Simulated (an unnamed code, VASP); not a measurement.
# What r²SCAN cost for Ru8

The system is a slab of composition Ru8. A relaxation of the atoms at the r²SCAN level (8 atoms, 16×10×1 k mesh) finished in 3.7 min in the unnamed code, on 3 threads of an Intel Xeon 6975P-C (Granite Rapids).

Starting cell: 8 atoms, edges of 2.704, 4.262 and 22.805 Å, angles of 90°. Relaxation of the atoms, run with the unnamed code. Further output: fields on a grid. Settings: plane waves to 500 eV with PAW; a 16×10×1 k mesh; no spin polarisation. r²SCAN took 3.7 min on 3 threads of an Intel Xeon 6975P-C (Granite Rapids). Result: no gap.

Another structure of this composition: 8 atoms, edges of 2.721, 4.293 and 39.511 Å, angles of 90°. Single point with forces, stress and fields on a grid, run with VASP 6.6.1. Settings: plane waves to 400 eV with PAW (Ru_pv); a 16×10×1 k mesh; no spin polarisation; PBE. Result: no gap, largest force 0.010 eV/Å.

The r²SCAN run was launched with `dft run input.yaml --threads 3 --pin off --max-ram 8192MiB --backend cpu --events-out ev --progress --plain --runs-dir out`.

Times are wall-clock times, each measured once on a shared host, where other jobs can slow it. The unnamed code was a development build of December 2026, and later builds may differ in speed. The results hold for the settings shown, and need not be converged.
